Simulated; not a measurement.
# The cost of calculations on Ga3Al13N16

The system is a periodic cell of composition Ga3Al13N16. A run at the HSE06 level (32 atoms, 6×6×1 k mesh) needed 72 s, on 16 threads of an Intel Xeon at 2.5 GHz (Skylake/Cascade Lake). Every run below took under five minutes.

Cell: 32 atoms, space group P3m1, edges of 3.130, 3.130 and 40.608 Å, angles of 90°, 90° and 120°, 10.77 Å³ per atom. Single points, computed with an electronic-structure code. Settings: plane waves to 420 eV with PAW (an earlier set); no spin polarisation. Each one ran with 16 threads of an Intel Xeon at 2.5 GHz (Skylake/Cascade Lake).

| Method | k mesh | Gap (eV) | Wall time |
| --- | --- | --- | --- |
| PBE | 8×8×1 | 2.54 | 4.8 s |
| HSE06 | 6×6×1 | 3.79 | 72 s |

No cost ratio is given, since the runs differ in settings.

The HSE06 run was launched with `dft run input.yaml --threads 16 --pin off --max-ram 49152MiB --backend cpu --events-out ev --progress --plain --runs-dir out`.

Each time is the wall time of a single run on a shared host, where other jobs can slow it. The times of the program are those of a development build of December 2026. Gaps are read on the k mesh, which can miss the band edges. The results hold for the settings shown, and need not be converged.
